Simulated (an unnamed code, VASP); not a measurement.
# CuGa7As8: LDA and HSE06

The system is a supercell of composition CuGa7As8. A relaxation of the atoms at the HSE06 level (16 atoms, 2×2×2 k mesh) finished in 12 min in the unnamed code, on 8 threads of an Intel Xeon Platinum 8375C (Ice Lake).

Starting cell: 16 atoms, edges of 8.036 Å, angles of 60°, 22.93 Å³ per atom. Relaxation of the atoms, run with the unnamed code. Further output: populations. Settings: plane waves to 420 eV with PAW; a 2×2×2 k mesh; spin-polarised. HSE06 took 12 min on 8 threads of an Intel Xeon Platinum 8375C (Ice Lake). Result: gap 0.17 eV, net moment 0.75 μB.

Another structure of this composition: 16 atoms, edges of 7.924 Å, angles of 60°, 21.99 Å³ per atom. Single point with forces, stress, populations and fields on a grid, run with VASP 6.6.1. Settings: plane waves to 520 eV with PAW (As, Cu, Ga_d); a 3×3×3 k mesh; spin-polarised; LDA. Result: no gap, pressure −1.3 GPa, largest force 0.009 eV/Å, net moment 0.07 μB.

The HSE06 run was launched with `dft run input.yaml --threads 8 --pin off --max-ram 20480MiB --backend cpu --events-out ev --progress --plain --runs-dir out`.

Times are wall-clock times, each measured once on a host shared with other jobs, which makes it rough. The times of the unnamed code are those of a development build of December 2026. With spin, its times can include a search for a lower state. Gaps lie between the cell's highest filled and lowest empty level on the k mesh. Some runs may not have reached the lowest state. The results hold for the settings shown, and need not be converged.
